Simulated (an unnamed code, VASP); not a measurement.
# The cost of calculations on NbBSe4

The system is a crystal of composition NbBSe4. A relaxation of cell and atoms at the r²SCAN+rVV10 level (6 atoms, 6×6×4 k mesh) needed 64 min in VASP, with 1 MPI rank on an Intel Xeon.

Starting cell: 6 atoms, space group P4/mmm, edges of 3.906, 3.906 and 8.232 Å, angles of 90°, 20.94 Å³ per atom. Relaxation of cell and atoms, run with VASP 6.6.1. Settings: plane waves to 550 eV with PAW (B, Nb_sv, Se); a 6×6×4 k mesh; no spin polarisation. r²SCAN+rVV10 took 64 min with 1 MPI rank on an Intel Xeon. Result: relaxed volume 21.92 Å³/atom, no gap.

The time of r²SCAN+rVV10 includes a first relaxation with PBE, which took 15 min.

Starting cell: 6 atoms, edges of 3.954, 3.888 and 8.341 Å, angles of 89.7°, 89.6° and 90.7°, 21.37 Å³ per atom. Relaxation of cell and atoms, computed with the unnamed code. Further output: fields on a grid. Settings: plane waves to 420 eV with PAW; a 4×4×2 k mesh; no spin polarisation; PBEsol. Result: relaxed volume 19.89 Å³/atom, gap 0.09 eV.

Each step of the r²SCAN+rVV10 run was launched with `mpirun -np 1 vasp_std > vasp.out`.

Each time is the wall time of a single run on a shared host, where other jobs can slow it. Gaps are read on the k mesh, which can miss the band edges. Results belong to these settings; their convergence is not shown here.
